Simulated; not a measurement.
How long does CCSD(T) take for C3H3ClF2O?

C3H3ClF2O (SMILES O=CCC(F)(F)Cl) has 10 atoms, and is taken here as neutral and with spin multiplicity 1. A run at the CCSD(T)/def2-SVP level (117 basis functions) needed 21 s, on 2 threads of an Intel Xeon at 2.7 GHz. Every run below took under a minute.

Neighbour distances include: C–Cl 1.80 Å, C–F 1.34 to 1.35 Å, C–O 1.20 Å, C–C 1.52 Å. Single points, run with an electronic-structure code. Hardware for each run: 2 threads of an Intel Xeon at 2.7 GHz.

Method   Basis                       Energy (hartree)  Correlation energy (hartree)  Wall time  Notes
MP2      def2-TZVPP (270 functions)  −850.15155        −1.39655                      11 s       11 frozen orbitals
CCSD(T)  def2-SVP (117 functions)    −849.27391        −1.15087                      21 s       11 frozen orbitals

No cost ratio is given, since the runs differ in settings.

Another geometry was used too. Neighbour distances include: C–Cl 1.79 Å, C–F 1.34 to 1.35 Å, C–O 1.19 Å, C–C 1.52 Å. Single point, run with an electronic-structure code. Settings: def2-SVP (117 functions); no search from other starts. r²SCAN-D4 took 2.2 s on 2 threads of an Intel Xeon at 2.7 GHz. Result: energy −850.56496 hartree.

The CCSD(T)/def2-SVP run was launched with:
    dft run input.yaml --threads 2 --pin off --max-ram 4350MiB --events-out events.jsonl --progress --plain --runs-dir runs

Each time is the wall time of a single run on a host shared with other jobs, which makes it rough. The program was a development build of December 2026, and later builds may differ in speed. Unless noted, its times include a search for a lower state from other starts. The results hold for the settings shown, and need not be converged.
